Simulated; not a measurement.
# How long does CCSD(T) take for In2H2Cl4?

In2H2Cl4 (SMILES [Cl][InH-]1[Cl+][InH-]([Cl])[Cl+]1) has 8 atoms, and is taken here as neutral and with spin multiplicity 1. A run at the CCSD(T)/def2-TZVPP level (296 basis functions) finished in 7.0 s, on one NVIDIA H100 GPU and 2 threads of an AMD EPYC 7R13 (Zen 3). Every run below took under ten seconds.

Neighbour distances: In–Cl 2.31 to 2.53 Å, In–H 1.69 Å. Single points, run with an electronic-structure code. Settings: core potential. Hardware for each run: one NVIDIA H100 GPU and 2 threads of an AMD EPYC 7R13 (Zen 3).

| Method | Basis | Energy (hartree) | Correlation energy (hartree) | HOMO–LUMO gap (eV) | Dipole (D) | Wall time | Notes |
| --- | --- | --- | --- | --- | --- | --- | --- |
| BLYP-D4 | def2-TZVPP (296 functions) | −2222.47053 | – | 4.74 | – | 2.1 s |  |
| revPBE-D4 | def2-TZVPP (296 functions) | −2222.33539 | – | 4.92 | – | 2.2 s |  |
| B97M-V | def2-TZVPP (296 functions) | −2222.10196 | – | 5.54 | – | 6.0 s |  |
| r²SCAN-D4 | def2-TZVPP (296 functions) | −2222.59299 | – | 5.48 | 3.79 | 3.9 s | also forces |
| CAM-B3LYP-D4 | def2-TZVPP (296 functions) | −2222.58396 | – | 9.46 | – | 6.5 s |  |
| HSE06-D4 | def2-TZVPP (296 functions) | −2221.93281 | – | 6.36 | – | 7.0 s |  |
| PBE0-D4 | def2-TZVPP (296 functions) | −2221.96678 | – | 7.13 | – | 3.8 s |  |
| B2PLYP | def2-TZVPP (296 functions) | −2221.61232 | – | – | – | 3.2 s | 28 frozen orbitals |
| MP2 | def2-QZVPP (504 functions) | −2219.72338 | −1.78592 | – | – | 4.2 s | 28 frozen orbitals |
| RPA@PBE | def2-TZVPP (296 functions) | −2219.83758 | −2.05431 | – | – | 3.0 s | 28 frozen orbitals |
| CCSD(T) | def2-TZVPP (296 functions) | −2219.31644 | −1.43358 | – | – | 7.0 s | 28 frozen orbitals |

No ratio to BLYP-D4/def2-TZVPP is drawn for the higher levels, because of different settings or a GPU on a shared host. A busy host probably lengthened the runs of CAM-B3LYP-D4/def2-TZVPP and HSE06-D4/def2-TZVPP.

The CCSD(T)/def2-TZVPP run was launched with `dft run in.yaml --threads 2 --pin off --events-out ev --progress --plain --max-ram 20480MiB --backend cuda --devices 0, --max-vram 18GiB`.

Times are wall-clock times, each measured once on a host shared with other jobs, which makes it rough. Other jobs may have used the GPU too. The times of the program are those of a development build of December 2026. Unless noted, its times include a search for a lower state from other starts. The results hold for the settings shown, and need not be converged.
